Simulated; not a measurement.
How long does B2GP-PLYP take for Sn2H6Se?

Sn2H6Se has 9 atoms, and is taken here as neutral and with spin multiplicity 3, which need not be its ground state. A run at the B2GP-PLYP/STO-3G level (78 basis functions) needed 18 s, on 4 threads of an Arm Neoverse V2. Every run below took under a minute.

Neighbour distances: Sn–Se 2.55 Å, Sn–H 1.71 to 1.72 Å. Single points, computed with an electronic-structure code. Settings: unrestricted; no search from other starts. Each run used 4 threads of an Arm Neoverse V2.

Method     Basis                      Energy (hartree)  Wall time  Notes
PBE-D4     def2-TZVP (184 functions)  −2833.25547       3.6 s      core potential; started from an earlier run
r²SCAN-D4  def2-TZVP (184 functions)  −2833.77346       9.5 s      core potential; started from an earlier run
PBE0-D4    def2-TZVP (184 functions)  −2833.35337       8.0 s      core potential
B2GP-PLYP  STO-3G (78 functions)      −14307.30208      18 s       45 frozen orbitals; also forces

No ratio to PBE-D4/def2-TZVP is drawn for r²SCAN-D4/def2-TZVP, PBE0-D4/def2-TZVP or B2GP-PLYP/STO-3G, because of different settings or a start from an earlier run.

The B2GP-PLYP/STO-3G run was launched with:
    dft run in.yaml --threads 4 --pin off --events-out ev --progress --plain --max-ram 3916MiB

Times are wall-clock times, each measured once on a shared host, where other jobs can slow it. The times of the program are those of a development build of December 2026. Results belong to these settings; their convergence is not shown here.
